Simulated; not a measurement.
NbCu3Se4: results and run times by method

The system is a crystal of composition NbCu3Se4. A run at the r²SCAN level (8 atoms, 5×5×5 k mesh) took 2.7 min, on 1 thread of an Intel Xeon Platinum 8488C (Sapphire Rapids), building on an earlier run.

Starting cell: 8 atoms, space group P-43m, edges of 5.665 Å, angles of 90°, 22.73 Å³ per atom. Relaxation of cell and atoms, run with an electronic-structure code. Settings: plane waves to 420 eV with PAW; a 6×6×6 k mesh; no spin polarisation. PBE took 2.1 min on 1 thread of an Arm Neoverse V2. Result: relaxed volume 23.41 Å³/atom, gap 1.37 eV.

Another cell: 8 atoms, space group P-43m, edges of 5.793 Å, angles of 90°, 24.30 Å³ per atom. Single point with forces, stress, bands on a path, DOS, Bader charges, populations and fields on a grid, run with an electronic-structure code. Settings: plane waves to 500 eV with PAW; a 5×5×5 k mesh; no spin polarisation; started from an earlier run. r²SCAN took 2.7 min on 1 thread of an Intel Xeon Platinum 8488C (Sapphire Rapids). Result: gap 1.73 eV, pressure −1.7 GPa, largest force 0.192 eV/Å.

The r²SCAN run was launched with:
    dft run input.yaml --threads 1 --pin off --max-ram 2560MiB --backend cpu --events-out ev --progress --plain --runs-dir out

Times are wall-clock times, each measured once on a shared host, where other jobs can slow it. The times of the program are those of a development build of December 2026. Gaps are read on the k mesh, which can miss the band edges. Results belong to these settings; their convergence is not shown here.
